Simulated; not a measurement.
# The cost of calculations on Rb3GaF6

The system is a crystal of composition Rb3GaF6. A run at the r²SCAN level (10 atoms, 6×6×6 k mesh) needed 39 s, on 2 threads of an Arm Neoverse V1. Every run below took under a minute.

Cell: 10 atoms, space group Fm-3m, edges of 6.361 Å, angles of 60°, 18.20 Å³ per atom. Single points with forces and stress, run with an electronic-structure code. Settings: no spin polarisation.
- PBE (plane waves to 420 eV with PAW; 4×4×4 mesh): 1.6 s on 1 thread of an AMD EPYC 9R45 (Zen 5); gap 6.05 eV, pressure 2.9 GPa, largest force 0.269 eV/Å
- r²SCAN (plane waves to 500 eV with PAW; 6×6×6 mesh; also Bader charges and fields on a grid): 39 s on 2 threads of an Arm Neoverse V1; gap 6.87 eV, pressure −0.1 GPa, largest force 0.147 eV/Å

No ratio is drawn from the two times, since the runs differ in hardware and settings.

Starting cell: 10 atoms, space group Fm-3m, edges of 6.367 Å, angles of 120°, 120° and 89.9°, 18.24 Å³ per atom. Relaxation of cell and atoms, computed with an electronic-structure code. Further output: fields on a grid. Settings: plane waves to 500 eV with PAW; a 6×6×6 k mesh; no spin polarisation. r²SCAN+rVV10 took 41 s on 4 threads of an Intel Xeon Platinum 8488C (Sapphire Rapids). Result: relaxed volume 17.88 Å³/atom, gap 6.88 eV.

The r²SCAN run was launched with `dft run input.yaml --threads 2 --pin off --max-ram 4096MiB --backend cpu --events-out ev --progress --plain --runs-dir out`.

Each time is the wall time of a single run on a host shared with other jobs, which makes it rough. The times of the program are those of a development build of December 2026. Gaps are read on the k mesh, which can miss the band edges. Results belong to these settings; their convergence is not shown here.
